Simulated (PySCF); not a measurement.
# How long does PBE0 take for C4H4FNS?

C4H4FNS (SMILES FCc1ccns1) has 11 atoms, and is taken here as neutral and with spin multiplicity 1. An NMR calculation at the PBE0/pcSseg-1 level (146 basis functions) finished in 11 s in PySCF, on 1 thread of an Intel Xeon 6975P-C (Granite Rapids). Every run below took under a minute.

Neighbour distances include: N–S 1.63 Å, C–S 1.73 Å, C–F 1.37 Å, C–N 1.30 Å. NMR calculations, run with PySCF 2.14.0 (with in-house routines). Settings: density fitting.
- KT2 (aug-cc-pVDZ, 201 functions): 33 s on 1 thread of an Arm Neoverse V1; mean C shielding 74.4 ppm, mean H shielding 24.53 ppm, HOMO–LUMO gap 4.65 eV
- OLYP (pcSseg-1, 146 functions): 19 s on 1 thread of an Arm Neoverse V1; mean C shielding 53.2 ppm, mean H shielding 24.64 ppm, HOMO–LUMO gap 4.70 eV
- PBE0 (pcSseg-1, 146 functions; also field gradients): 11 s on 1 thread of an Intel Xeon 6975P-C (Granite Rapids); mean C shielding 50.7 ppm, mean H shielding 24.63 ppm, HOMO–LUMO gap 6.67 eV

No ratio to KT2/aug-cc-pVDZ is drawn for PBE0/pcSseg-1, since the runs differ in hardware and settings.

Each time is the wall time of a single run on a host shared with other jobs, which makes it rough. The results hold for the settings shown, and need not be converged.
